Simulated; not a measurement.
# The cost of calculations on Ru2Al2

Ru2Al2 has 4 atoms, and is taken here with a charge of −1 and with spin multiplicity 2. A run at the PBE0-D4/def2-TZVPD level (166 basis functions) finished in 18 s, on 4 threads of an Arm Neoverse V1, building on an earlier run. Every run below took under a minute.

Neighbour distances: Ru–Ru 2.20 Å, Ru–Al 2.30 to 2.54 Å, Al–Al 2.59 Å. Single points, run with an electronic-structure code. Settings: def2-TZVPD (166 functions); unrestricted; no search from other starts; core potential; started from an earlier run. Each one ran with 4 threads of an Arm Neoverse V1.

| Method | Energy (hartree) | Wall time |
| --- | --- | --- |
| PBE-D4 | −674.52665 | 11 s |
| r²SCAN-D4 | −674.73221 | 31 s |
| PBE0-D4 | −674.42787 | 18 s |

No ratio to PBE-D4 is drawn for r²SCAN-D4 or PBE0-D4, because of a start from an earlier run. The highest filled level lies above zero in at least one run, where the extra charge is then held only by the finite basis. ⟨S²⟩ of the unrestricted determinant reaches 1.99, against 0.75 for a pure spin state.

The PBE0-D4 run was launched with `dft run in.yaml --threads 4 --pin off --events-out ev --progress --plain --max-ram 3916MiB`.

Times are wall-clock times, each measured once on a shared host, where other jobs can slow it. The program was a development build of December 2026, and later builds may differ in speed. The results hold for the settings shown, and need not be converged.
